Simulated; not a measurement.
# How long does r²SCAN take for C2H4Ca?

C2H4Ca has 7 atoms, and is taken here as neutral and with spin multiplicity 1. A run at the r²SCAN-D4/def2-SVP level (72 basis functions) finished in 1.9 s, on 1 thread of an Intel Xeon Platinum 8375C (Ice Lake). Every run below took under ten seconds.

Neighbour distances: Ca–C 2.91 Å, C–C 1.20 Å, Ca–H 1.77 Å, C–H 1.06 Å. Single points, computed with an electronic-structure code. Each run used 1 thread of an Intel Xeon Platinum 8375C (Ice Lake).
- r²SCAN-D4 (def2-SVP, 72 functions; no search from other starts): 1.9 s; energy −755.80456 hartree
- HF (STO-3G, 27 functions): 0.18 s; energy −746.85612 hartree

No cost ratio is given, since the runs differ in settings.

The r²SCAN-D4/def2-SVP run was launched with `dft run input.yaml --threads 1 --pin off --max-ram 2610MiB --events-out events.jsonl --progress --plain --runs-dir runs`.

Each time is the wall time of a single run on a shared host, where other jobs can slow it. The times of the program are those of a development build of December 2026. Unless noted, its times include a search for a lower state from other starts. Results belong to these settings; their convergence is not shown here.
